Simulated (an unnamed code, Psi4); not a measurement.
# C5H10O3: results and run times by method

C5H10O3 (SMILES OCC1OCCCO1) has 18 atoms, and is taken here as neutral and with spin multiplicity 1. A run at the CCSD(T)/def2-TZVPP level (388 basis functions) took 22 s in the unnamed code, on one NVIDIA H100 GPU and 2 threads of an AMD EPYC 7R13 (Zen 3).

Neighbour distances: C–O 1.40 to 1.42 Å, C–C 1.51 to 1.52 Å, O–H 0.96 Å, C–H 1.09 to 1.10 Å. Single points, computed with the unnamed code. Each one ran with one NVIDIA H100 GPU and 2 threads of an AMD EPYC 7R13 (Zen 3).

| Method | Basis | Energy (hartree) | Correlation energy (hartree) | HOMO–LUMO gap (eV) | Dipole (D) | Wall time | Notes |
| --- | --- | --- | --- | --- | --- | --- | --- |
| LDA | def2-TZVPP (388 functions) | −418.94483 | – | 5.96 | – | 3.4 s |  |
| revPBE-D4 | def2-TZVPP (388 functions) | −422.28018 | – | 6.04 | – | 3.4 s |  |
| B97M-V | def2-TZVPP (388 functions) | −422.30539 | – | 6.64 | – | 5.5 s |  |
| r²SCAN-D4 | def2-TZVPP (388 functions) | −422.14438 | – | 7.01 | 2.85 | 5.0 s | also forces |
| HSE06-D4 | def2-TZVPP (388 functions) | −421.88493 | – | 7.61 | – | 3.3 s |  |
| LC-ωPBE | def2-TZVPP (388 functions) | −422.12142 | – | 13.21 | – | 3.2 s |  |
| PBE0-D4 | def2-TZVPP (388 functions) | −421.90768 | – | 8.38 | – | 4.1 s |  |
| B2PLYP | def2-TZVPP (388 functions) | −422.03981 | – | – | – | 3.8 s | 8 frozen orbitals |
| MP2 | def2-QZVPP (756 functions) | −421.57882 | −1.66519 | – | – | 7.5 s | 8 frozen orbitals |
| RPA@PBE | def2-TZVPP (388 functions) | −422.27374 | −2.46886 | – | – | 6.5 s | 8 frozen orbitals |
| CCSD(T) | def2-TZVPP (388 functions) | −421.56034 | −1.66590 | – | – | 22 s | 8 frozen orbitals |

No ratio to LDA/def2-TZVPP is drawn for the higher levels, because of different settings or a GPU on a shared host.

Another geometry was used too. Neighbour distances: C–O 1.39 to 1.41 Å, C–C 1.51 to 1.52 Å, O–H 0.96 Å, C–H 1.09 to 1.11 Å. Single points, run with Psi4 1.11. Settings: def2-TZVP (308 functions); density fitting.

| Method | Energy (hartree) | Correlation energy (hartree) | HOMO–LUMO gap (eV) | Dipole (D) | Notes |
| --- | --- | --- | --- | --- | --- |
| PBE | −421.86825 | – | 6.52 | 3.05 | also forces |
| r²SCAN | −422.14284 | – | 7.60 | 3.14 | also forces |
| HF | −419.89906 | – | 15.54 | 3.53 | also forces |
| HSE06 | −421.93434 | – | 8.20 | 3.22 |  |
| B2PLYP | −422.03438 | – | – | – | 8 frozen orbitals; density fitting for correlation |
| MP2 | −421.42206 | −1.52300 | – | – | 8 frozen orbitals; density fitting for correlation |

The CCSD(T)/def2-TZVPP run was launched with `dft run in.yaml --threads 2 --pin off --events-out ev --progress --plain --max-ram 22528MiB --backend cuda --devices 0, --max-vram 18GiB`.

Each time is the wall time of a single run on a shared host, where other jobs can slow it. Other jobs may have used the GPU too. The unnamed code was a development build of December 2026, and later builds may differ in speed. Unless noted, its times include a search for a lower state from other starts. Results belong to these settings; their convergence is not shown here.
